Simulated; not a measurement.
# What LDA and CCSD(T) cost for CH6BNOSi

CH6BNOSi has 11 atoms, and is taken here as neutral and with spin multiplicity 1. A run at the CCSD(T)/def2-TZVPP level (250 basis functions) needed 1.7 min, on 4 threads of an Arm Neoverse V2. Every run below took under five minutes.

Neighbour distances include: Si–O 1.69 Å, Si–N 1.89 Å, Si–C 2.29 Å, B–Si 1.98 Å. Single points, computed with an electronic-structure code. Each run used 4 threads of an Arm Neoverse V2.

| Method | Basis | Energy (hartree) | Correlation energy (hartree) | HOMO–LUMO gap (eV) | Dipole (D) | Wall time | Notes |
| --- | --- | --- | --- | --- | --- | --- | --- |
| LDA | def2-TZVPP (250 functions) | −483.32024 | – | 3.27 | – | 1.1 s |  |
| revPBE-D4 | def2-TZVPP (250 functions) | −486.02544 | – | 3.38 | – | 1.8 s |  |
| B97M-V | def2-TZVPP (250 functions) | −486.02441 | – | 3.79 | – | 8.0 s |  |
| r²SCAN-D4 | def2-TZVPP (250 functions) | −485.98575 | – | 3.78 | 2.79 | 4.3 s | also forces |
| HSE06-D4 | def2-TZVPP (250 functions) | −485.76016 | – | 4.55 | – | 2.6 s |  |
| PBE0-D4 | def2-TZVPP (250 functions) | −485.77761 | – | 5.32 | – | 2.2 s |  |
| ωB97X-V | def2-TZVPP (250 functions) | −486.01426 | – | 9.61 | – | 6.5 s |  |
| PBE-QIDH | def2-TZVPP (250 functions) | −485.65565 | – | – | – | 4.7 s | 9 frozen orbitals |
| MP2 | def2-QZVPP (478 functions) | −485.28481 | −0.90336 | – | – | 19 s | 9 frozen orbitals |
| RPA@PBE | def2-TZVPP (250 functions) | −485.68868 | −1.38653 | – | – | 4.5 s | 9 frozen orbitals |
| CCSD(T) | def2-TZVPP (250 functions) | −485.28066 | −0.91756 | – | – | 1.7 min | 9 frozen orbitals |

With matching settings and hardware, PBE-QIDH/def2-TZVPP took about 4.3 times as long as LDA/def2-TZVPP, RPA@PBE/def2-TZVPP about 4.1 times and CCSD(T)/def2-TZVPP about 93 times. No ratio to LDA/def2-TZVPP is drawn for r²SCAN-D4/def2-TZVPP or MP2/def2-QZVPP, since the runs differ in settings.

Each time is the wall time of a single run on a host shared with other jobs, which makes it rough. The times of the program are those of a development build of December 2026. Unless noted, its times include a search for a lower state from other starts. Results belong to these settings; their convergence is not shown here.
